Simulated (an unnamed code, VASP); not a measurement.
The cost of calculations on TiPbI6

The system is a crystal of composition TiPbI6. A relaxation of cell and atoms at the r²SCAN+rVV10 level (8 atoms, 4×4×4 k mesh) took 92 s in the unnamed code, on 4 threads of an Arm Neoverse V1.

Starting cell: 8 atoms, space group R-3, edges of 7.775 Å, angles of 55.3°, 37.04 Å³ per atom. Relaxation of cell and atoms, computed with the unnamed code. Further output: fields on a grid. Settings: plane waves to 500 eV with PAW; a 4×4×4 k mesh; no spin polarisation. r²SCAN+rVV10 took 92 s on 4 threads of an Arm Neoverse V1. Result: relaxed volume 38.08 Å³/atom, gap 0.82 eV.

The cell is the same as at the start above. Single point with forces and stress, computed with VASP 6.6.1. Settings: plane waves to 500 eV with PAW (I, Pb_d, Ti_sv); a 4×4×4 k mesh; no spin polarisation; PBEsol. Result: gap 0.55 eV, pressure 0.0 GPa, largest force 0.008 eV/Å.

The r²SCAN+rVV10 run was launched with:
    dft run input.yaml --threads 4 --pin off --max-ram 4608MiB --backend cpu --events-out ev --progress --plain --runs-dir out

Times are wall-clock times, each measured once on a host shared with other jobs, which makes it rough. The times of the unnamed code are those of a development build of December 2026. Gaps are read on the k mesh, which can miss the band edges. Results belong to these settings; their convergence is not shown here.
